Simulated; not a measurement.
# What PBE0 and CCSD(T) cost for C2H3GaMg

C2H3GaMg has 7 atoms, and is taken here as neutral and with spin multiplicity 1. A run at the CCSD(T)/def2-TZVP level (160 basis functions) finished in 94 s, on 2 threads of an Intel Xeon at 2.5 GHz (Skylake/Cascade Lake). Every run below took under five minutes.

Neighbour distances: Ga–C 2.06 Å, C–C 1.35 Å, C–H 1.10 Å. No bond of normal length joins C2H3Ga and Mg, which come within 3.34 Å. Single points, computed with an electronic-structure code. Each run used 2 threads of an Intel Xeon at 2.5 GHz (Skylake/Cascade Lake).
- PBE0 (def2-TZVPD, 190 functions; also forces): 14 s; energy −2202.46254 hartree, HOMO–LUMO gap 3.40 eV, dipole 1.32 D
- CCSD(T) (def2-TZVP, 160 functions; 12 frozen orbitals): 94 s; energy −2201.08839 hartree, correlation energy −0.77146 hartree

No ratio is drawn from the two times, since the runs differ in settings.

The CCSD(T)/def2-TZVP run was launched with `dft run input.yaml --threads 2 --pin off --max-ram 4350MiB --events-out events.jsonl --progress --plain --runs-dir runs`.

Each time is the wall time of a single run on a shared host, where other jobs can slow it. The program was a development build of December 2026, and later builds may differ in speed. Unless noted, its times include a search for a lower state from other starts. Results belong to these settings; their convergence is not shown here.
